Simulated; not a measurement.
# The cost of calculations on C4HF3O2

C4HF3O2 (SMILES O=C=CC(=O)C(F)(F)F) has 10 atoms, and is taken here as neutral and with spin multiplicity 1. A run at the CCSD(T)/def2-SVP level (131 basis functions) took 34 s, on 4 threads of an Arm Neoverse V1. Every run below took under a minute.

Neighbour distances: C–F 1.34 to 1.36 Å, C–O 1.16 to 1.22 Å, C–C 1.34 to 1.56 Å, C–H 1.10 Å. Single points, run with an electronic-structure code. Each run used 4 threads of an Arm Neoverse V1.
- MP2 (def2-TZVPP, 293 functions; 9 frozen orbitals): 7.5 s; energy −602.12232 hartree, correlation energy −1.80452 hartree
- CCSD(T) (def2-SVP, 131 functions; 9 frozen orbitals): 34 s; energy −601.06429 hartree, correlation energy −1.47783 hartree

No cost ratio is given, since the runs differ in settings.

The CCSD(T)/def2-SVP run was launched with `dft run input.yaml --threads 4 --pin off --max-ram 7830MiB --events-out events.jsonl --progress --plain --runs-dir runs`.

Times are wall-clock times, each measured once on a shared host, where other jobs can slow it. The times of the program are those of a development build of December 2026. Unless noted, its times include a search for a lower state from other starts. Results belong to these settings; their convergence is not shown here.
